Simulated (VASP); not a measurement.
# The cost of calculations on Ga6P6

The system is a supercell of composition Ga6P6. A run at the r²SCAN level (12 atoms, 9×9×2 k mesh) took 21 min in VASP, with 1 MPI rank on an AMD EPYC (Zen 5).

Cell: 12 atoms, edges of 3.855, 3.855 and 18.885 Å, angles of 90°, 90° and 120°, 20.25 Å³ per atom. Single point with forces and stress, computed with VASP 6.6.1. Settings: plane waves to 440 eV with PAW (Ga_d, P); a 9×9×2 k mesh; no spin polarisation. r²SCAN took 21 min with 1 MPI rank on an AMD EPYC (Zen 5). Result: gap 1.93 eV, pressure −0.2 GPa.

The time of r²SCAN includes a first step with PBE, which took 4.2 min.

Another structure of this composition: 12 atoms, edges of 3.894, 3.894 and 19.075 Å, angles of 90°, 90° and 120°, 20.87 Å³ per atom. Single point with forces and stress, computed with VASP 6.6.1. Settings: plane waves to 400 eV with PAW (Ga_d, P); a 9×9×2 k mesh; no spin polarisation. PBE took 5.3 min with 1 MPI rank on an Intel Xeon. Result: gap 1.57 eV, pressure −0.2 GPa.

Each step of the r²SCAN run was launched with `mpirun -np 1 vasp_std > vasp.out`.

Each time is the wall time of a single run on a host shared with other jobs, which makes it rough. Gaps lie between the cell's highest filled and lowest empty level on the k mesh. The results hold for the settings shown, and need not be converged.
